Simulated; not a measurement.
# Timings for C9H24GaN: PBE, PBE0 and more

C9H24GaN has 35 atoms, and is taken here with a charge of +1 and with spin multiplicity 2. A run at the PBE0-D4/def2-SVP level (292 basis functions) finished in 34 s, on 4 threads of an Arm Neoverse V2.

Neighbour distances include: Ga–N 2.24 Å, Ga–C 2.02 Å, C–N 1.47 Å, C–C 1.53 to 1.54 Å. Single points, run with an electronic-structure code. Settings: def2-SVP (292 functions); unrestricted; no search from other starts. Hardware for each run: 4 threads of an Arm Neoverse V2.
- PBE-D4 (started from an earlier run): 15 s; energy −2335.33874 hartree
- revPBE-D4 (started from an earlier run): 15 s; energy −2336.00749 hartree
- PBE0-D4: 34 s; energy −2335.45181 hartree

No ratio to PBE-D4 is drawn for PBE0-D4, since the runs differ in settings.

The PBE0-D4 run was launched with `dft run in.yaml --threads 4 --pin off --events-out ev --progress --plain --max-ram 6963MiB`.

Times are wall-clock times, each measured once on a host shared with other jobs, which makes it rough. The times of the program are those of a development build of December 2026. The results hold for the settings shown, and need not be converged.
